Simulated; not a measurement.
# The cost of calculations on C4H8Li

C4H8Li (SMILES C[C]1(C)[Li][CH2]1) has 13 atoms, and is taken here as neutral and with spin multiplicity 2. A run at the r²SCAN-D4/def2-SVP level (105 basis functions) finished in 4.8 s, on 2 threads of an Arm Neoverse V1. Every run below took under ten seconds.

Neighbour distances: C–C 1.36 to 1.48 Å, Li–C 2.19 to 2.21 Å, C–H 1.08 to 1.12 Å. Single points, computed with an electronic-structure code. Settings: unrestricted. Hardware for each run: 2 threads of an Arm Neoverse V1.

| Method | Basis | Energy (hartree) | Wall time | Notes |
| --- | --- | --- | --- | --- |
| r²SCAN-D4 | def2-SVP (105 functions) | −164.48271 | 4.8 s | no search from other starts |
| HF | STO-3G (33 functions) | −161.55746 | 0.24 s |  |

No ratio is drawn from the two times, since the runs differ in settings. ⟨S²⟩ of the unrestricted determinant reaches 0.97, against 0.75 for a pure spin state.

The r²SCAN-D4/def2-SVP run was launched with `dft run input.yaml --threads 2 --pin off --max-ram 4350MiB --events-out events.jsonl --progress --plain --runs-dir runs`.

Times are wall-clock times, each measured once on a host shared with other jobs, which makes it rough. The program was a development build of December 2026, and later builds may differ in speed. Unless noted, its times include a search for a lower state from other starts. Results belong to these settings; their convergence is not shown here.
